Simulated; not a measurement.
# CHBMgS at 2 levels of theory: results, times and hardware

CHBMgS has 5 atoms, and is taken here as neutral and with spin multiplicity 3, which need not be its ground state. A run at the r²SCAN-D4/def2-SVP level (69 basis functions) took 4.5 s, on 1 thread of an Arm Neoverse V1. Every run below took under ten seconds.

Neighbour distances include: Mg–S 2.60 Å, C–S 1.73 Å, Mg–C 2.70 Å, Mg–B 2.11 Å. Single points, run with an electronic-structure code. Settings: unrestricted. Each one ran with 1 thread of an Arm Neoverse V1.
- r²SCAN-D4 (def2-SVP, 69 functions; no search from other starts): 4.5 s; energy −661.37691 hartree
- HF (STO-3G, 29 functions): 0.48 s; energy −652.47065 hartree

No cost ratio is given, since the runs differ in settings. ⟨S²⟩ of the unrestricted determinant reaches 2.35, against 2.00 for a pure spin state.

The r²SCAN-D4/def2-SVP run was launched with `dft run input.yaml --threads 1 --pin off --max-ram 2610MiB --events-out events.jsonl --progress --plain --runs-dir runs`.

Times are wall-clock times, each measured once on a shared host, where other jobs can slow it. The program was a development build of December 2026, and later builds may differ in speed. Unless noted, its times include a search for a lower state from other starts. The results hold for the settings shown, and need not be converged.
